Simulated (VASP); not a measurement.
# NaCrF6: results and run times by method

The system is a crystal of composition NaCrF6. A run at the r²SCAN+U level (8 atoms, 5×5×5 k mesh) took 19 min in VASP, with 1 MPI rank on an Intel Xeon.

Cell: 8 atoms, space group R-3, edges of 5.751 Å, angles of 55.8°, 15.19 Å³ per atom. Single points with forces, stress and populations, run with VASP 6.6.1. Settings: a 5×5×5 k mesh; spin-polarised.
- LDA (plane waves to 600 eV with PAW (Cr_pv, F, Na_pv); also fields on a grid): 13 min with 1 MPI rank on an AMD EPYC (Zen 5); no gap, pressure −7.8 GPa, largest force 1.063 eV/Å, net moment 1.00 μB
- PBEsol+U (plane waves to 600 eV with PAW (Cr_pv, F, Na_pv); U = 5.3 eV on Cr): 5.6 min with 1 MPI rank on an AMD EPYC 7R13 (Zen 3); no gap, pressure −2.1 GPa, largest force 0.308 eV/Å, net moment 1.00 μB
- r²SCAN+U (plane waves to 660 eV with PAW (Cr_pv, F, Na_pv); U = 5.3 eV on Cr): 19 min with 1 MPI rank on an Intel Xeon; no gap, pressure −2.0 GPa, largest force 0.056 eV/Å, net moment 1.00 μB

No ratio to LDA is drawn for r²SCAN+U, since the runs differ in hardware and settings. The time of r²SCAN+U includes a first step with PBE, which took 5.3 min.

Each step of the r²SCAN+U run was launched with `mpirun -np 1 vasp_std > vasp.out`.

Times are wall-clock times, each measured once on a host shared with other jobs, which makes it rough. Results belong to these settings; their convergence is not shown here.
